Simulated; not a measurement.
The cost of calculations on BeCu2GeTe4

The system is a crystal of composition BeCu2GeTe4. A run at the r²SCAN level (8 atoms, 6×6×6 k mesh) took 54 s, on 2 threads of an Arm Neoverse V1.

Cell: 8 atoms, space group I-42m, edges of 7.269 Å, angles of 132.4°, 132.4° and 69.6°, 25.69 Å³ per atom. Single points with forces and stress, run with an electronic-structure code. Settings: a 6×6×6 k mesh; no spin polarisation. Hardware for each run: 2 threads of an Arm Neoverse V1.

Method  Basis        Gap (eV)  Pressure (GPa)  Largest force (eV/Å)  Wall time  Notes
PBE     PAW, 420 eV  none      1.4             0.179                 31 s       also bands on a path
r²SCAN  PAW, 500 eV  none      0.0             0.001                 54 s

No ratio is drawn from the two times, since the runs differ in settings.

Starting cell: 8 atoms, space group I-42m, edges of 7.197 Å, angles of 132.2°, 132.2° and 69.9°, 25.08 Å³ per atom. Relaxation of cell and atoms, run with an electronic-structure code. Further output: fields on a grid. Settings: plane waves to 500 eV with PAW; a 6×6×6 k mesh; no spin polarisation. r²SCAN+rVV10 took 72 s on 4 threads of an Intel Xeon 6975P-C (Granite Rapids). Result: relaxed volume 25.31 Å³/atom, no gap.

The r²SCAN run was launched with:
    dft run input.yaml --threads 2 --pin off --max-ram 3686MiB --backend cpu --events-out ev --progress --plain --runs-dir out

Times are wall-clock times, each measured once on a shared host, where other jobs can slow it. The program was a development build of December 2026, and later builds may differ in speed. The results hold for the settings shown, and need not be converged.
